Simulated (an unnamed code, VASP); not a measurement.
How long does r²SCAN take for HfRe?

The system is a crystal of composition HfRe. A relaxation of cell and atoms at the r²SCAN+rVV10 level (2 atoms, 11×11×5 k mesh) finished in 16 min in VASP, with 1 MPI rank on an Intel Xeon Platinum 8488C (Sapphire Rapids).

Starting cell: 2 atoms, space group P6/mmm, edges of 2.825, 2.825 and 5.643 Å, angles of 90°, 90° and 120°, 19.50 Å³ per atom. Relaxations of cell and atoms, computed with VASP 6.6.1. Settings: plane waves to 600 eV with PAW (Hf_pv, Re); an 11×11×5 k mesh; no spin polarisation. Hardware for each run: 1 MPI rank on an Intel Xeon Platinum 8488C (Sapphire Rapids).

Method        Relaxed volume (Å³/atom)  Gap (eV)  Wall time
SCAN          17.89                     none      16 min
r²SCAN+rVV10  18.30                     none      16 min

No cost ratio is given, since the runs differ in settings.

The cell is the same as at the start above. Single point with forces and stress, run with the unnamed code. Settings: all-electron LAPW; an 11×11×5 k mesh; no spin polarisation; PBE. Result: no gap, pressure −4.4 GPa.

The r²SCAN+rVV10 run was launched with:
    mpirun -np 1 vasp_std > vasp.out

Times are wall-clock times, each measured once on a shared host, where other jobs can slow it. The unnamed code was a development build of December 2026. The results hold for the settings shown, and need not be converged.
